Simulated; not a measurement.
# Timings for AlSiNH4O: LDA, CCSD(T) and more

AlSiNH4O has 8 atoms, and is taken here as neutral and with spin multiplicity 1. A run at the CCSD(T)/def2-TZVPP level (202 basis functions) finished in 19 s, on 2 threads of an Intel Xeon 6975P-C (Granite Rapids). Every run below took under a minute.

Neighbour distances include: Al–Si 2.44 Å, Si–O 1.66 Å, Si–N 1.74 Å, Al–O 1.74 Å. Single points, computed with an electronic-structure code. Hardware for each run: 2 threads of an Intel Xeon 6975P-C (Granite Rapids).

| Method | Basis | Energy (hartree) | Correlation energy (hartree) | HOMO–LUMO gap (eV) | Dipole (D) | Wall time | Notes |
| --- | --- | --- | --- | --- | --- | --- | --- |
| LDA | def2-TZVPP (202 functions) | −661.29846 | – | 4.86 | – | 0.80 s |  |
| BLYP-D4 | def2-TZVPP (202 functions) | −664.49301 | – | 4.86 | – | 1.5 s |  |
| B97M-V | def2-TZVPP (202 functions) | −664.34940 | – | 5.38 | – | 4.6 s |  |
| r²SCAN-D4 | def2-TZVPP (202 functions) | −664.39368 | – | 5.58 | 2.18 | 3.3 s | also forces |
| HSE06-D4 | def2-TZVPP (202 functions) | −664.11168 | – | 6.24 | – | 2.0 s |  |
| PBE0-D4 | def2-TZVPP (202 functions) | −664.13078 | – | 7.01 | – | 1.8 s |  |
| ωB97X-V | def2-TZVPP (202 functions) | −664.38179 | – | 11.29 | – | 4.5 s |  |
| B2PLYP | def2-TZVPP (202 functions) | −664.18724 | – | – | – | 3.4 s | 12 frozen orbitals |
| MP2 | def2-QZVPP (374 functions) | −663.41889 | −0.68671 | – | – | 12 s | 12 frozen orbitals |
| RPA@PBE | def2-TZVPP (202 functions) | −663.69892 | −1.04562 | – | – | 3.2 s | 12 frozen orbitals |
| CCSD(T) | def2-TZVPP (202 functions) | −663.39624 | −0.68762 | – | – | 19 s | 12 frozen orbitals |

At the same numerical settings on the same kind of machine, B2PLYP/def2-TZVPP took about 2.2 times as long as BLYP-D4/def2-TZVPP, RPA@PBE/def2-TZVPP about 2.1 times and CCSD(T)/def2-TZVPP about 12 times. No ratio to BLYP-D4/def2-TZVPP is drawn for r²SCAN-D4/def2-TZVPP or MP2/def2-QZVPP, since the runs differ in settings.

The CCSD(T)/def2-TZVPP run was launched with `dft run in.yaml --threads 2 --pin off --events-out ev --progress --plain --max-ram 4352MiB`.

Times are wall-clock times, each measured once on a shared host, where other jobs can slow it. The program was a development build of December 2026, and later builds may differ in speed. Unless noted, its times include a search for a lower state from other starts. The results hold for the settings shown, and need not be converged.
